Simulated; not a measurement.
# Timings for Mg11Zn13O24: PBE, HSE06 and more

The system is a periodic cell of composition Mg11Zn13O24. A run at the HSE06 level (96 atoms, 1×1×1 k mesh) took 29 s, on one NVIDIA H100 GPU and 10 threads of an AMD EPYC 7R13 (Zen 3).

Cell: 96 atoms, space group P1, edges of 9.758, 11.278 and 10.315 Å, angles of 90°, 11.83 Å³ per atom. Single points with forces, populations and analysis of states, run with an electronic-structure code. Settings: a 1×1×1 k mesh; no spin polarisation. Each run used one NVIDIA H100 GPU and 10 threads of an AMD EPYC 7R13 (Zen 3).

| Method | Basis | Gap (eV) | Largest force (eV/Å) | Wall time |
| --- | --- | --- | --- | --- |
| PBE | PAW, 420 eV | 1.83 | 0.218 | 3.1 s |
| r²SCAN | PAW, 500 eV | 2.31 | 0.111 | 4.7 s |
| HSE06 | PAW, 420 eV | 3.58 | 0.165 | 29 s |

No ratio to PBE is drawn for r²SCAN or HSE06, because of different settings or a GPU on a shared host. The gap is 1.75 eV wider with HSE06 than with PBE.

The HSE06 run was launched with `dft run in.yaml --threads 10 --pin off --max-ram 102600MiB --runs-dir r --events-out ev --progress --plain --backend cuda --devices 0, --max-vram 75GiB`.

Times are wall-clock times, each measured once on a shared host, where other jobs can slow it. Other jobs may have used the GPU too. The program was a development build of December 2026, and later builds may differ in speed. Gaps are read on the k mesh, which can miss the band edges. The results hold for the settings shown, and need not be converged.
